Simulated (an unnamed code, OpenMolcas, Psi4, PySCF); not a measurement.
Timings for C3H9Sb: PBE, CCSDT(Q) and more

C3H9Sb (SMILES [CH3][Sb]([CH3])[CH3]) has 13 atoms, and is taken here as neutral and with spin multiplicity 1. A run at the CCSDT(Q)/ANO-RCC-MB level (51 basis functions) took 6.9 min in the unnamed code, on 1 thread of an Arm Neoverse V2.

Neighbour distances: C–Sb 2.16 Å, C–H 1.09 Å. Single points, computed with the unnamed code.

Method    Basis                      Energy (hartree)  Correlation energy (hartree)  HOMO–LUMO gap (eV)  Wall time  Hardware                                       Notes
BLYP      def2-SVP (113 functions)   −359.73742        –                             5.18                7.8 s      1 thread, Intel Xeon 6975P-C (Granite Rapids)  core potential
PBE       def2-SVP (113 functions)   −359.69657        –                             5.24                7.2 s      1 thread, Intel Xeon 6975P-C (Granite Rapids)  core potential
r²SCAN    def2-SVP (113 functions)   −359.89576        –                             5.71                13 s       1 thread, Intel Xeon 6975P-C (Granite Rapids)  core potential
HF        def2-SVP (113 functions)   −357.99470        –                             12.20               4.2 s      1 thread, Intel Xeon 6975P-C (Granite Rapids)  core potential
B3LYP     def2-SVP (113 functions)   −359.96913        –                             6.61                9.0 s      1 thread, Intel Xeon 6975P-C (Granite Rapids)  core potential
HSE06     def2-SVP (113 functions)   −359.72977        –                             6.26                8.7 s      1 thread, Intel Xeon 6975P-C (Granite Rapids)  core potential
ωB97M-V   def2-SVP (113 functions)   −359.75301        –                             10.86               47 s       1 thread, Intel Xeon 6975P-C (Granite Rapids)  core potential
B2PLYP    def2-SVP (113 functions)   −359.44710        –                             –                   11 s       1 thread, Intel Xeon 6975P-C (Granite Rapids)  7 frozen orbitals; core potential
MP2       def2-SVP (113 functions)   −358.56066        −0.56596                      –                   5.1 s      1 thread, Intel Xeon 6975P-C (Granite Rapids)  7 frozen orbitals; core potential
RPA@PBE   def2-SVP (113 functions)   −358.92887        −0.96807                      –                   14 s       1 thread, Intel Xeon 6975P-C (Granite Rapids)  7 frozen orbitals; core potential
CCSD(T)   def2-SVP (113 functions)   −358.63859        −0.64389                      –                   44 s       1 thread, Intel Xeon 6975P-C (Granite Rapids)  7 frozen orbitals; core potential
CCSDT     STO-3G (51 functions)      −6369.11006       −0.25860                      –                   11 s       1 thread, Arm Neoverse V2                      26 frozen orbitals; low accuracy setting; also forces
CCSDT(Q)  ANO-RCC-MB (51 functions)  −6596.85954       −0.25280                      –                   6.9 min    1 thread, Arm Neoverse V2                      21 frozen orbitals; also forces

On like hardware and at like settings, ωB97M-V/def2-SVP took about 6.5 times as long as PBE/def2-SVP, B2PLYP/def2-SVP about 1.6 times and RPA@PBE/def2-SVP about 2.0 times. No ratio to PBE/def2-SVP is drawn for some of the others, since the runs differ in hardware or settings. MP2/def2-SVP gives 88 % of the correlation energy of CCSD(T)/def2-SVP.

The geometry is the same as above. Single points, run with Psi4 1.11. Settings: def2-SVP (113 functions); core potential.

Method   Energy (hartree)  Correlation energy (hartree)  HOMO–LUMO gap (eV)  Dipole (D)  Hardware                                             Notes
PBE      −359.69657        –                             5.24                0.69        1 thread, Intel Xeon Platinum 8375C (Ice Lake)       also forces
r²SCAN   −359.89604        –                             5.71                0.72        1 thread, Intel Xeon Platinum 8375C (Ice Lake)
HF       −357.99470        –                             12.20               0.66        1 thread, Intel Xeon Platinum 8259CL (Cascade Lake)  also forces
ωB97M-V  −359.75303        –                             10.86               0.59        1 thread, Intel Xeon Platinum 8375C (Ice Lake)
B2PLYP   −359.44703        –                             –                   –           1 thread, Intel Xeon Platinum 8375C (Ice Lake)       7 frozen orbitals; density fitting for correlation
MP2      −358.56066        −0.56596                      –                   –           1 thread, Intel Xeon Platinum 8259CL (Cascade Lake)  7 frozen orbitals
MP3      −358.61063        −0.61593                      –                   –           1 thread, Intel Xeon Platinum 8259CL (Cascade Lake)  7 frozen orbitals
CCSD     −358.61969        −0.62499                      –                   –           1 thread, Intel Xeon Platinum 8259CL (Cascade Lake)  7 frozen orbitals

MP2 gives 91 % of the correlation energy of CCSD.

The geometry is the same as above. Single points, run with PySCF 2.14.0. Settings: def2-SVP (113 functions); core potential.

Method  Energy (hartree)  HOMO–LUMO gap (eV)  Dipole (D)  Hardware                                                Notes
M06-L   −360.03080        5.63                0.40        1 thread, Arm Neoverse V1
PBE0    −359.73958        7.02                0.69        1 thread, Arm Neoverse V1
B2PLYP  −359.44710        –                   –           1 thread, Intel Xeon at 2.5 GHz (Skylake/Cascade Lake)  7 frozen orbitals

The geometry is the same as above. Single points, run with OpenMolcas 26.06. Settings: def2-SVP (113 functions); core potential. Hardware for each run: 1 thread of an AMD EPYC 7R43 (Zen 3).

Method   Energy (hartree)  Correlation energy (hartree)  HOMO–LUMO gap (eV)  Dipole (D)  Notes
PBE      −359.69656        –                             5.24                0.69        also forces
r²SCAN   −359.89577        –                             5.71                0.72        also forces
HF       −357.99470        –                             12.20               0.66        also forces
PBE0     −359.73957        –                             7.02                0.69        also forces
MP2      −358.56066        −0.56596                      –                   –           7 frozen orbitals
CCSD(T)  −358.63859        −0.64389                      –                   –           7 frozen orbitals; Cholesky decomposition

No ratio to PBE is drawn for the higher levels, because of different settings or possibly different loads on the hosts.

The CCSDT(Q)/ANO-RCC-MB run was launched with:
    dft run job.yaml --threads 1 --pin off --max-ram 3480MiB --events-out events.jsonl --progress --plain --runs-dir runs

Each time is the wall time of a single run on a shared host, where other jobs can slow it. The times of the unnamed code are those of a development build of December 2026. Unless noted, its times include a search for a lower state from other starts. The results hold for the settings shown, and need not be converged.
